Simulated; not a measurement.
# Timings for Al48C2N46: PBE, HSE06 and more

The system is a supercell of composition Al48C2N46. A run at the HSE06 level (96 atoms, 1×1×1 k mesh) needed 33 s, on one NVIDIA H100 GPU and 4 threads of an AMD EPYC 7R13 (Zen 3). Every run below took under a minute.

Cell: 96 atoms, edges of 9.341, 10.787 and 9.967 Å, angles of 90°, 10.46 Å³ per atom. Single points with forces, populations and analysis of states, run with an electronic-structure code. Settings: no spin polarisation. Hardware for each run: one NVIDIA H100 GPU and 4 threads of an AMD EPYC 7R13 (Zen 3).

| Method | Basis | k mesh | Gap (eV) | Largest force (eV/Å) | Wall time | Notes |
| --- | --- | --- | --- | --- | --- | --- |
| PBE | PAW, 420 eV | 1×1×1 shifted | 1.07 | 0.066 | 11 s | symmetry off |
| r²SCAN | PAW, 500 eV | 1×1×1 shifted | 1.31 | 0.115 | 14 s | symmetry off |
| HSE06 | PAW, 420 eV | 1×1×1 | 2.05 | 0.257 | 33 s |  |

No ratio to PBE is drawn for r²SCAN or HSE06, since the runs differ in settings. A busy host probably lengthened the run of PBE.

The HSE06 run was launched with `dft run in.yaml --threads 4 --pin off --max-ram 61750MiB --runs-dir r --events-out ev --progress --plain --backend cuda --devices 0, --max-vram 37GiB`.

Each time is the wall time of a single run on a shared host, where other jobs can slow it. Other jobs may have used the GPU too. The program was a development build of December 2026, and later builds may differ in speed. Gaps lie between the cell's highest filled and lowest empty level on the k mesh. The results hold for the settings shown, and need not be converged.
